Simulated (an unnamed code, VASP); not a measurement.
The cost of calculations on VSi

The system is a crystal of composition VSi. A relaxation of cell and atoms at the r²SCAN level (2 atoms, 8×8×8 k mesh) needed 12 s in the unnamed code, on 1 thread of an Arm Neoverse V1.

Starting cell: 2 atoms, space group Pm-3m, edges of 2.754 Å, angles of 90°, 10.44 Å³ per atom. Relaxation of cell and atoms, run with the unnamed code. Settings: plane waves to 500 eV with PAW; an 8×8×8 k mesh; no spin polarisation. r²SCAN took 12 s on 1 thread of an Arm Neoverse V1. Result: relaxed volume 12.84 Å³/atom, no gap.

Another cell: 2 atoms, space group Pm-3m, edges of 2.972 Å, angles of 90°, 13.13 Å³ per atom. Single point, computed with VASP 6.6.1. Settings: plane waves to 520 eV with PAW (Si, V_sv); a 14×14×14 k mesh; no spin polarisation; PBE. Result: no gap, pressure 0.1 GPa.

The r²SCAN run was launched with:
    dft run input.yaml --threads 1 --pin off --max-ram 2560MiB --backend cpu --events-out ev --progress --plain --runs-dir out

Each time is the wall time of a single run on a shared host, where other jobs can slow it. The unnamed code was a development build of December 2026, and later builds may differ in speed. The results hold for the settings shown, and need not be converged.
